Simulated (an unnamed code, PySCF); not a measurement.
How long does CCSD(T) take for C6H10F?

C6H10F (SMILES CC=C[C+](C)CF) has 17 atoms, and is taken here with a charge of +1 and with spin multiplicity 1. A run at the CCSD(T)/def2-SVP level (148 basis functions) took 54 s in the unnamed code, on 2 threads of an Intel Xeon at 2.7 GHz.

Neighbour distances: C–F 1.36 Å, C–C 1.39 to 1.49 Å, C–H 1.09 to 1.11 Å. Single points, run with the unnamed code. Hardware for each run: 2 threads of an Intel Xeon at 2.7 GHz.

Method   Basis                       Energy (hartree)  Correlation energy (hartree)  Wall time  Notes
MP2      def2-TZVPP (357 functions)  −333.53668        −1.21417                      18 s       7 frozen orbitals
CCSD(T)  def2-SVP (148 functions)    −333.02614        −1.08448                      54 s       7 frozen orbitals

No cost ratio is given, since the runs differ in settings.

Another geometry was used too. Neighbour distances: C–F 1.35 Å, C–C 1.38 to 1.48 Å, C–H 1.08 to 1.10 Å. NMR calculation with field gradients, computed with PySCF 2.14.0 (with in-house routines). Settings: pcSseg-1 (169 functions); density fitting; PBE0. Result: mean C shielding 57.0 ppm, mean H shielding 26.60 ppm, HOMO–LUMO gap 5.08 eV.

Another geometry was used too. Neighbour distances: C–F 1.36 Å, C–C 1.38 to 1.48 Å, C–H 1.08 to 1.10 Å. Single point, run with the unnamed code. Settings: def2-SVP (148 functions); no search from other starts. r²SCAN-D4 took 3.6 s on 2 threads of an Intel Xeon at 2.7 GHz. Result: energy −333.75783 hartree, HOMO–LUMO gap 3.61 eV.

The CCSD(T)/def2-SVP run was launched with:
    dft run input.yaml --threads 2 --pin off --max-ram 5220MiB --events-out events.jsonl --progress --plain --runs-dir runs

Times are wall-clock times, each measured once on a host shared with other jobs, which makes it rough. The unnamed code was a development build of December 2026, and later builds may differ in speed. Unless noted, its times include a search for a lower state from other starts. The results hold for the settings shown, and need not be converged.
